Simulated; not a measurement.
The cost of calculations on C6H11BrN2

C6H11BrN2 has 20 atoms, and is taken here with a charge of +1 and with spin multiplicity 2. A run at the PBE0-D4/def2-TZVP level (362 basis functions) finished in 2.1 min, on 4 threads of an Arm Neoverse V2.

Neighbour distances: C–N 1.35 to 1.46 Å, C–C 1.36 to 1.52 Å, C–H 1.08 to 1.11 Å. No bond of normal length joins C6H11N2 and Br, which come within 2.72 Å. Single points, run with an electronic-structure code. Settings: def2-TZVP (362 functions); unrestricted; no search from other starts. Each run used 4 threads of an Arm Neoverse V2.

Method   Energy (hartree)  Wall time  Notes
PBE-D4   −2917.96663       16 s       started from an earlier run
B97M-V   −2918.30044       63 s       started from an earlier run
PBE0-D4  −2918.08341       2.1 min

No ratio to PBE-D4 is drawn for B97M-V or PBE0-D4, because of different settings or a start from an earlier run.

The PBE0-D4 run was launched with:
    dft run in.yaml --threads 4 --pin off --events-out ev --progress --plain --max-ram 6963MiB

Each time is the wall time of a single run on a shared host, where other jobs can slow it. The times of the program are those of a development build of December 2026. Results belong to these settings; their convergence is not shown here.
